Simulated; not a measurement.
The cost of calculations on CH5AlBO

CH5AlBO has 9 atoms, and is taken here with a charge of +1 and with spin multiplicity 1. A run at the CCSD(T)/def2-TZVPP level (205 basis functions) finished in 43 s, on 2 threads of an Arm Neoverse V2.

Neighbour distances include: Al–C 1.82 Å, Al–B 2.26 Å, B–O 1.51 Å, B–C 1.43 Å. Single points, run with an electronic-structure code. Settings: def2-TZVPP (205 functions). Hardware for each run: 2 threads of an Arm Neoverse V2.

Method     Energy (hartree)  Correlation energy (hartree)  HOMO–LUMO gap (eV)  Wall time  Notes
PBE-D4     −383.08332        –                             –                   1.9 s
r²SCAN-D4  −383.28909        –                             –                   3.8 s
B3LYP-D4   −383.43363        –                             –                   2.1 s
PBE0-D4    −383.11786        –                             6.12                2.5 s
ωB97M-V    −383.32065        –                             –                   8.0 s
CCSD(T)    −382.67191        −0.62996                      –                   43 s       8 frozen orbitals

With matching settings and hardware, r²SCAN-D4 took about 2.0 times as long as PBE-D4, ωB97M-V about 4.1 times and CCSD(T) about 22 times.

The CCSD(T) run was launched with:
    dft run in.yaml --threads 2 --pin off --events-out ev --progress --plain --max-ram 4352MiB

Each time is the wall time of a single run on a shared host, where other jobs can slow it. The program was a development build of December 2026, and later builds may differ in speed. Unless noted, its times include a search for a lower state from other starts. The results hold for the settings shown, and need not be converged.
